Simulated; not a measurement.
# How long does HSE06 take for In4Se4?

The system is a sheet of composition In4Se4. A run at the HSE06 level (8 atoms, 8×8×1 k mesh) took 18 min, on 8 threads of an AMD EPYC 7R43 (Zen 3).

Cell: 8 atoms, edges of 4.000, 4.000 and 51.200 Å, angles of 90°, 90° and 120°. Single points with analysis of states, computed with an electronic-structure code. Settings: no spin polarisation. Each run used 8 threads of an AMD EPYC 7R43 (Zen 3).

| Method | Basis | k mesh | Gap (eV) | Wall time | Notes |
| --- | --- | --- | --- | --- | --- |
| PBE | PAW, 420 eV | 12×12×1 | 1.04 | 33 s | also fields on a grid |
| r²SCAN | PAW, 500 eV | 12×12×1 | 1.45 | 51 s |  |
| HSE06 | PAW, 420 eV | 8×8×1 | 1.79 | 18 min |  |

No ratio to PBE is drawn for r²SCAN or HSE06, since the runs differ in settings.

The HSE06 run was launched with `dft run input.yaml --threads 8 --pin off --max-ram 24576MiB --backend cpu --events-out ev --progress --plain --runs-dir out`.

Times are wall-clock times, each measured once on a host shared with other jobs, which makes it rough. The times of the program are those of a development build of December 2026. Gaps are read on the k mesh, which can miss the band edges. The results hold for the settings shown, and need not be converged.
